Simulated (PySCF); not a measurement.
Si3F6: results and run times by method

Si3F6 has 9 atoms, and is taken here as neutral and with spin multiplicity 1. An NMR calculation at the PBE0/pcSseg-1 level (174 basis functions) took 75 s in PySCF, on 1 thread of an Intel Xeon at 2.5 GHz.

Neighbour distances: Si–Si 2.39 Å, Si–F 1.61 to 1.62 Å. NMR calculations, computed with PySCF 2.14.0 (with in-house routines). Settings: pcSseg-1 (174 functions); density fitting. Each one ran with 1 thread of an Intel Xeon at 2.5 GHz.

Method   HOMO–LUMO gap (eV)  Wall time  Notes
PBE0     5.34                75 s       also field gradients and fields on a grid
ωB97X-D  8.98                73 s

No cost ratio is given, since the runs differ in settings.

Times are wall-clock times, each measured once on a host shared with other jobs, which makes it rough. The results hold for the settings shown, and need not be converged.
